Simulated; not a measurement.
# AuS: results and run times by method

AuS has 2 atoms, and is taken here with a charge of +1 and with spin multiplicity 3, which need not be its ground state. A run at the CCSDT(Q)/def2-SVP level (50 basis functions) needed 2.0 min, on 1 thread of an Arm Neoverse N1. Every run below took under five minutes.

Neighbour distances: Au–S 2.19 Å. Single points, run with an electronic-structure code. Settings: def2-SVP (50 functions); unrestricted; core potential. Hardware for each run: 1 thread of an Arm Neoverse N1.

| Method | Energy (hartree) | Correlation energy (hartree) | Wall time | Notes |
| --- | --- | --- | --- | --- |
| LDA | −531.86291 | – | 2.0 s |  |
| PBE | −533.31416 | – | 4.2 s |  |
| r²SCAN | −533.47312 | – | 13 s |  |
| HF | −531.90341 | – | 1.6 s |  |
| B3LYP | −533.50529 | – | 3.4 s |  |
| PBE0 | −533.29621 | – | 3.4 s |  |
| ωB97M-V | −533.33077 | – | 18 s |  |
| B2PLYP | −533.06329 | – | 8.5 s | 9 frozen orbitals |
| MP2 | −532.24132 | −0.33790 | 1.6 s | 9 frozen orbitals; no search from other starts; also forces |
| RPA@PBE | −532.37853 | −0.52720 | 9.5 s | 9 frozen orbitals |
| CCSD(T) | −532.25797 | −0.35456 | 15 s | 9 frozen orbitals |
| CCSDT(Q) | −532.25938 | −0.35596 | 2.0 min | 9 frozen orbitals |

No ratio to PBE is drawn for the higher levels, because of different settings or searches for a lower state. CCSDT(Q) lies 1.41 millihartree below CCSD(T).

The CCSDT(Q) run was launched with `dft run in.yaml --threads 1 --pin off --events-out ev --progress --plain --max-ram 2393MiB`.

Each time is the wall time of a single run on a host shared with other jobs, which makes it rough. The times of the program are those of a development build of December 2026. Unless noted, its times include a search for a lower state from other starts. Results belong to these settings; their convergence is not shown here.
